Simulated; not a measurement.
CV: results and run times by method

CV has 2 atoms, and is taken here with a charge of +1 and with spin multiplicity 5, which need not be its ground state. A run at the RPA@PBE/def2-TZVPP level (95 basis functions) needed 15 s, on one NVIDIA H100 GPU and 2 threads of an AMD EPYC 7R13 (Zen 3). Every run below took under a minute.

Neighbour distances: V–C 1.64 Å. Single points, computed with an electronic-structure code. Settings: def2-TZVPP (95 functions); unrestricted.

Method    Energy (hartree)  Correlation energy (hartree)  Wall time  Hardware                                            Notes
PBE       −981.33134        –                             8.0 s      1 × NVIDIA H100 + 2 threads, AMD EPYC 7R13 (Zen 3)
r²SCAN    −981.55157        –                             8.5 s      1 × NVIDIA H100 + 2 threads, AMD EPYC 7R13 (Zen 3)
HF        −980.31604        –                             24 s       1 thread, AMD EPYC 7R13 (Zen 3)
B3LYP     −981.61348        –                             2.6 s      1 × NVIDIA H100 + 2 threads, AMD EPYC 7R13 (Zen 3)
PBE0      −981.34117        –                             2.4 s      1 × NVIDIA H100 + 2 threads, AMD EPYC 7R13 (Zen 3)
ωB97M-V   −981.51612        –                             6.0 s      1 × NVIDIA H100 + 2 threads, AMD EPYC 7R13 (Zen 3)
PBE-QIDH  −981.08655        –                             14 s       1 × NVIDIA H100 + 2 threads, AMD EPYC 7R13 (Zen 3)  10 frozen orbitals
RPA@PBE   −980.68196        −0.43831                      15 s       1 × NVIDIA H100 + 2 threads, AMD EPYC 7R13 (Zen 3)  10 frozen orbitals

No ratio to PBE is drawn for the higher levels, because of searches for a lower state. ⟨S²⟩ of the unrestricted determinant reaches 6.70, against 6.00 for a pure spin state.

The RPA@PBE run was launched with:
    dft run in.yaml --threads 2 --pin off --events-out ev --progress --plain --max-ram 16896MiB --backend cuda --devices 0, --max-vram 18GiB

Times are wall-clock times, each measured once on a host shared with other jobs, which makes it rough. Other jobs may have used the GPU too. The program was a development build of December 2026, and later builds may differ in speed. Unless noted, its times include a search for a lower state from other starts. The results hold for the settings shown, and need not be converged.
